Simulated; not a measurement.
# How long does HSE06 take for Ga33P32?

The system is a supercell of composition Ga33P32 with a charge of +2 per cell. A run at the HSE06 level (65 atoms, 1×1×1 shifted k mesh) finished in 86 s, on one NVIDIA H100 GPU and 4 threads of an AMD EPYC 7R13 (Zen 3). Every run below took under five minutes.

Cell: 65 atoms, edges of 10.877 Å, angles of 90°, 19.80 Å³ per atom. Single point with forces, populations and analysis of states, computed with an electronic-structure code. Settings: plane waves to 420 eV with PAW; a 1×1×1 shifted k mesh; spin-polarised; symmetry off. HSE06 took 86 s on one NVIDIA H100 GPU and 4 threads of an AMD EPYC 7R13 (Zen 3). Result: largest force 0.138 eV/Å.

At one k point in this cell, the results of HSE06 may be off.

Starting cell: 65 atoms, edges of 10.877 Å, angles of 90°, 19.80 Å³ per atom. Its atoms' positions may differ from those above. Relaxation of the atoms, run with an electronic-structure code. Further output: populations. Settings: plane waves to 420 eV with PAW; a 1×1×1 shifted k mesh; spin-polarised; symmetry off. PBEsol took 11 s on one NVIDIA H100 GPU and 4 threads of an AMD EPYC 7R13 (Zen 3). Result: gap 0.13 eV, net moment 1.00 μB.

The HSE06 run was launched with `dft run in.yaml --threads 4 --pin off --max-ram 38950MiB --runs-dir r --events-out ev --progress --plain --backend cuda --devices 0, --max-vram 37GiB`.

Times are wall-clock times, each measured once on a host shared with other jobs, which makes it rough. Other jobs may have used the GPU too. The times of the program are those of a development build of December 2026. With spin, its times can include a search for a lower state. Gaps lie between the cell's highest filled and lowest empty level on the k mesh. Results belong to these settings; their convergence is not shown here.
